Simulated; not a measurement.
# Si2Se: results and run times by method

Si2Se has 3 atoms, and is taken here as neutral and with spin multiplicity 3, which need not be its ground state. A run at the CCSD(T)/def2-TZVPP level (132 basis functions) needed 7.0 s, on 4 threads of an Arm Neoverse V2, building on an earlier run. Every run below took under ten seconds.

Neighbour distances: Si–Se 2.36 Å, Si–Si 2.30 Å. Single points, computed with an electronic-structure code. Settings: unrestricted; no search from other starts. Each run used 4 threads of an Arm Neoverse V2.

| Method | Basis | Energy (hartree) | Correlation energy (hartree) | Wall time | Notes |
| --- | --- | --- | --- | --- | --- |
| PBE-D4 | def2-TZVP (122 functions) | −2979.87180 | – | 1.1 s | started from an earlier run |
| r²SCAN-D4 | def2-TZVP (122 functions) | −2980.44739 | – | 3.2 s | started from an earlier run |
| HF | STO-3G (36 functions) | −2944.68117 | – | 0.20 s |  |
| CAM-B3LYP-D4 | def2-TZVP (122 functions) | −2980.63202 | – | 1.9 s | started from an earlier run |
| LC-ωPBE | def2-TZVP (122 functions) | −2979.95782 | – | 3.4 s | started from an earlier run |
| ωB97X-V | def2-TZVP (122 functions) | −2980.17304 | – | 6.5 s | started from an earlier run |
| PBE-QIDH | def2-TZVP (122 functions) | −2979.48100 | – | 3.0 s | 19 frozen orbitals; started from an earlier run |
| MP2 | def2-TZVP (122 functions) | −2978.12017 | −0.44171 | 1.2 s | 19 frozen orbitals; started from an earlier run |
| RPA@PBE | def2-TZVP (122 functions) | −2978.36400 | −0.73058 | 1.7 s | 19 frozen orbitals; started from an earlier run |
| CCSD(T) | def2-TZVPP (132 functions) | −2978.17419 | −0.49552 | 7.0 s | 19 frozen orbitals; started from an earlier run |

No ratio to PBE-D4/def2-TZVP is drawn for the higher levels, because of different settings or a start from an earlier run.

The CCSD(T)/def2-TZVPP run was launched with `dft run in.yaml --threads 4 --pin off --events-out ev --progress --plain --max-ram 3916MiB`.

Times are wall-clock times, each measured once on a shared host, where other jobs can slow it. The times of the program are those of a development build of December 2026. The results hold for the settings shown, and need not be converged.
